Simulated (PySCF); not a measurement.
# How long does PBE0 take for C3H7BF2O2S?

C3H7BF2O2S (SMILES CS(=O)(=O)CCB(F)F) has 16 atoms, and is taken here as neutral and with spin multiplicity 1. An NMR calculation at the PBE0/pcSseg-1 level (195 basis functions) took 34 s in PySCF, on 1 thread of an Intel Xeon 6975P-C (Granite Rapids).

Neighbour distances include: S–O 1.44 Å, C–S 1.82 Å, B–F 1.31 to 1.32 Å, C–C 1.52 Å. NMR calculations, computed with PySCF 2.14.0 (with in-house routines). Settings: density fitting. Each one ran with 1 thread of an Intel Xeon 6975P-C (Granite Rapids).

| Method | Basis | Mean C shielding (ppm) | Mean H shielding (ppm) | HOMO–LUMO gap (eV) | Wall time | Notes |
| --- | --- | --- | --- | --- | --- | --- |
| HCTH407 | pcseg-1 (165 functions) | 155.0 | 29.21 | 6.39 | 30 s | continuum solvent, dimethylsulfoxide |
| PBE0 | pcSseg-1 (195 functions) | 151.1 | 29.29 | 8.46 | 34 s | also field gradients and fields on a grid |

No ratio is drawn from the two times, since the runs differ in settings. A busy host probably lengthened the run of HCTH407/pcseg-1.

Times are wall-clock times, each measured once on a host shared with other jobs, which makes it rough. Results belong to these settings; their convergence is not shown here.
